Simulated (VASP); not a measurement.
# Cd: results and run times by method

The system is a crystal of composition Cd. A relaxation of cell and atoms at the r²SCAN level (4 atoms, 4×4×4 k mesh) finished in 13 min in VASP, with 1 MPI rank on an AMD EPYC 9R45 (Zen 5).

Starting cell: 4 atoms, space group Cmce, edges of 4.676, 4.676 and 4.758 Å, angles of 90°, 90° and 118.9°, 22.76 Å³ per atom. Relaxations of cell and atoms, computed with VASP 6.6.1. Settings: plane waves to 600 eV with PAW (Cd); a 4×4×4 k mesh; no spin polarisation.
- PBEsol: 2.6 min with 1 MPI rank on an Intel Xeon 6975P-C (Granite Rapids); relaxed volume 25.56 Å³/atom, no gap
- r²SCAN: 13 min with 1 MPI rank on an AMD EPYC 9R45 (Zen 5); relaxed volume 26.51 Å³/atom, no gap

No ratio is drawn from the two times, since the runs differ in hardware and settings. The cell relaxes to 26.51 Å³ per atom with r²SCAN, against 25.56 with PBEsol. The time of r²SCAN includes a first step with PBE, which took 19 s.

Each step of the r²SCAN run was launched with `mpirun -np 1 vasp_std > vasp.out`.

Each time is the wall time of a single run on a host shared with other jobs, which makes it rough. Results belong to these settings; their convergence is not shown here.
